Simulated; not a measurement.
# What PBE and HSE06 cost for Cd48HS48

The system is a supercell of composition Cd48HS48 with a charge of −1 per cell. A run at the HSE06 level (97 atoms, 1×1×1 k mesh) finished in 2.4 min, on one NVIDIA H100 GPU and 4 threads of an AMD EPYC 7R13 (Zen 3). Every run below took under five minutes.

Cell: 97 atoms, edges of 12.371, 14.284 and 13.421 Å, angles of 90°, 24.45 Å³ per atom. Single points with forces, populations and analysis of states, computed with an electronic-structure code. Settings: no spin polarisation. Each run used one NVIDIA H100 GPU and 4 threads of an AMD EPYC 7R13 (Zen 3).
- PBE (plane waves to 420 eV with PAW; 1×1×1 shifted mesh; symmetry off): 14 s; gap 1.41 eV, largest force 0.056 eV/Å
- PBEsol (plane waves to 420 eV with PAW; 1×1×1 mesh): 7.3 s; gap 0.87 eV, largest force 0.152 eV/Å
- r²SCAN (plane waves to 500 eV with PAW; 1×1×1 shifted mesh; symmetry off): 17 s; gap 1.77 eV, largest force 0.076 eV/Å
- HSE06 (plane waves to 420 eV with PAW; 1×1×1 mesh): 2.4 min; gap 1.77 eV, largest force 0.053 eV/Å

No ratio to PBE is drawn for r²SCAN or HSE06, since the runs differ in settings. The gap is 0.90 eV wider with HSE06 than with PBEsol.

The HSE06 run was launched with `dft run in.yaml --threads 4 --pin off --max-ram 42750MiB --runs-dir r --events-out ev --progress --plain --backend cuda --devices 0, --max-vram 37GiB`.

Each time is the wall time of a single run on a shared host, where other jobs can slow it. Other jobs may have used the GPU too. The program was a development build of December 2026, and later builds may differ in speed. Gaps lie between the cell's highest filled and lowest empty level on the k mesh. The results hold for the settings shown, and need not be converged.
